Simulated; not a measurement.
# How long does HSE06 take for Pb32S33?

The system is a supercell of composition Pb32S33 with a charge of +1 per cell. A run at the HSE06 level (65 atoms, 1×1×1 shifted k mesh) needed 2.2 min, on one NVIDIA H100 GPU and 4 threads of an AMD EPYC 7R13 (Zen 3).

Cell: 65 atoms, edges of 11.800 Å, angles of 90°, 25.28 Å³ per atom. Single point with forces, populations, fields on a grid and analysis of states, computed with an electronic-structure code. Settings: plane waves to 420 eV with PAW; a 1×1×1 shifted k mesh; spin-polarised; symmetry off. HSE06 took 2.2 min on one NVIDIA H100 GPU and 4 threads of an AMD EPYC 7R13 (Zen 3). Result: largest force 0.222 eV/Å.

At one k point in this cell, the results of HSE06 may be off.

Starting cell: 65 atoms, edges of 11.800 Å, angles of 90°, 25.28 Å³ per atom. Its atoms' positions may differ from those above. Relaxation of the atoms, run with an electronic-structure code. Further output: populations. Settings: plane waves to 420 eV with PAW; a 1×1×1 shifted k mesh; spin-polarised; symmetry off. PBEsol took 12 s on one NVIDIA GB200 GPU and 8 threads of an Arm Neoverse V2. Result: gap 0.12 eV, net moment 0.99 μB.

The HSE06 run was launched with `dft run in.yaml --threads 4 --pin off --max-ram 61750MiB --runs-dir r --events-out ev --progress --plain --backend cuda --devices 0, --max-vram 37GiB`.

Times are wall-clock times, each measured once on a shared host, where other jobs can slow it. Other jobs may have used the GPU too. The times of the program are those of a development build of December 2026. With spin, its times can include a search for a lower state. Gaps lie between the cell's highest filled and lowest empty level on the k mesh. Results belong to these settings; their convergence is not shown here.
